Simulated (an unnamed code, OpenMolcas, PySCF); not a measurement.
C2H7Si at 12 levels of theory: results, times and hardware

C2H7Si has 10 atoms, and is taken here with a charge of +1 and with spin multiplicity 1. A run at the CCSD(T)/6-311+G** level (116 basis functions) finished in 5.5 min in OpenMolcas, on 1 thread of an Arm Neoverse V2.

Neighbour distances: Si–C 1.88 Å, Si–H 1.49 Å, C–H 1.09 to 1.10 Å. Single points, computed with OpenMolcas 26.06. Settings: 6-311+G** (116 functions). Each run used 1 thread of an Arm Neoverse V2.

Method   Energy (hartree)  Correlation energy (hartree)  HOMO–LUMO gap (eV)  Wall time  Notes
PBE      −369.35732        –                             3.10                55 s
revPBE   −369.54576        –                             3.13                55 s
M06-L    −369.61385        –                             3.54                77 s
r²SCAN   −369.54370        –                             3.55                79 s
HF       −368.47348        –                             11.58               15 s
B3LYP    −369.65541        –                             4.76                56 s
BHLYP    −369.57216        –                             7.33                57 s
PBE0     −369.39989        –                             5.24                55 s
B2PLYP   −369.40251        –                             –                   52 s       7 frozen orbitals
MP2      −368.86670        −0.39322                      –                   15 s       7 frozen orbitals
CCSD(T)  −368.92700        −0.45352                      –                   5.5 min    7 frozen orbitals; Cholesky decomposition

With matching settings and hardware, r²SCAN took about 1.4 times as long as PBE, PBE0 about as long and B2PLYP about as long. No ratio to PBE is drawn for MP2 or CCSD(T), because of different settings or possibly different loads on the hosts.

The geometry is the same as above. Single points, computed with the unnamed code. Settings: 6-31G* (63 functions).

Method   Energy (hartree)  Correlation energy (hartree)  HOMO–LUMO gap (eV)  Hardware                   Notes
B3LYP    −369.60546        –                             4.73                1 thread, Arm Neoverse V1
RPA@PBE  −368.99200        −0.59112                      –                   1 thread, Arm Neoverse N1  7 frozen orbitals; unrestricted

The geometry is the same as above. Single points, computed with PySCF 2.14.0. Settings: 6-311+G** (116 functions). Hardware for each run: 1 thread of an Arm Neoverse V2.

Method  Energy (hartree)  HOMO–LUMO gap (eV)  Notes
B3LYP   −369.65541        4.76
B2PLYP  −369.40251        –                   7 frozen orbitals

The CCSD(T)/6-311+G** run was launched with:
    pymolcas job.input > job.log

Each time is the wall time of a single run on a host shared with other jobs, which makes it rough. Results belong to these settings; their convergence is not shown here.
